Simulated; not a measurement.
How long does CCSD(T) take for C5H6FN3?

C5H6FN3 (SMILES NCc1cnc(F)nc1) has 15 atoms, and is taken here as neutral and with spin multiplicity 1. A run at the CCSD(T)/def2-SVP level (156 basis functions) took 65 s, on 4 threads of an Arm Neoverse V1.

Neighbour distances include: C–F 1.32 Å, C–N 1.32 to 1.46 Å, C–C 1.40 to 1.51 Å, N–H 1.02 Å. Single points, computed with an electronic-structure code. Hardware for each run: 4 threads of an Arm Neoverse V1.

Method   Basis                       Energy (hartree)  Correlation energy (hartree)  Wall time  Notes
MP2      def2-TZVPP (363 functions)  −457.42526        −1.63497                      14 s       9 frozen orbitals
CCSD(T)  def2-SVP (156 functions)    −456.67287        −1.41128                      65 s       9 frozen orbitals

No ratio is drawn from the two times, since the runs differ in settings.

Another geometry was used too. Neighbour distances include: C–F 1.33 Å, C–N 1.31 to 1.45 Å, C–C 1.39 to 1.51 Å, N–H 1.01 Å. Single point, run with an electronic-structure code. Settings: def2-SVP (156 functions); no search from other starts. r²SCAN-D4 took 2.6 s on 4 threads of an Arm Neoverse V1. Result: energy −457.64995 hartree.

The CCSD(T)/def2-SVP run was launched with:
    dft run input.yaml --threads 4 --pin off --max-ram 7830MiB --events-out events.jsonl --progress --plain --runs-dir runs

Times are wall-clock times, each measured once on a shared host, where other jobs can slow it. The times of the program are those of a development build of December 2026. Unless noted, its times include a search for a lower state from other starts. The results hold for the settings shown, and need not be converged.
